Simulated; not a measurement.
# How long does CCSD(T) take for GaPHS?

GaPHS has 4 atoms, and is taken here with a charge of +1 and with spin multiplicity 1. A run at the CCSD(T)/cc-pVDZ level (68 basis functions) finished in 56 s, on 1 thread of an Arm Neoverse N1. Every run below took under a minute.

Neighbour distances: Ga–S 2.18 Å, Ga–P 2.14 Å, S–H 1.35 Å. Single points, run with an electronic-structure code. Settings: cc-pVDZ (68 functions). Each run used 1 thread of an Arm Neoverse N1.

| Method | Energy (hartree) | Correlation energy (hartree) | Wall time | Notes |
| --- | --- | --- | --- | --- |
| HF | −2661.81470 | – | 28 s | unrestricted |
| CCSD(T) | −2662.08362 | −0.31609 | 56 s | 24 frozen orbitals; also forces |

No cost ratio is given, since the runs differ in settings. ⟨S²⟩ of the unrestricted determinant reaches 1.02, against 0.00 for a pure spin state.

The CCSD(T) run was launched with `dft run in.yaml --threads 1 --pin off --events-out ev --progress --plain --max-ram 2393MiB`.

Each time is the wall time of a single run on a shared host, where other jobs can slow it. The times of the program are those of a development build of December 2026. Unless noted, its times include a search for a lower state from other starts. Results belong to these settings; their convergence is not shown here.
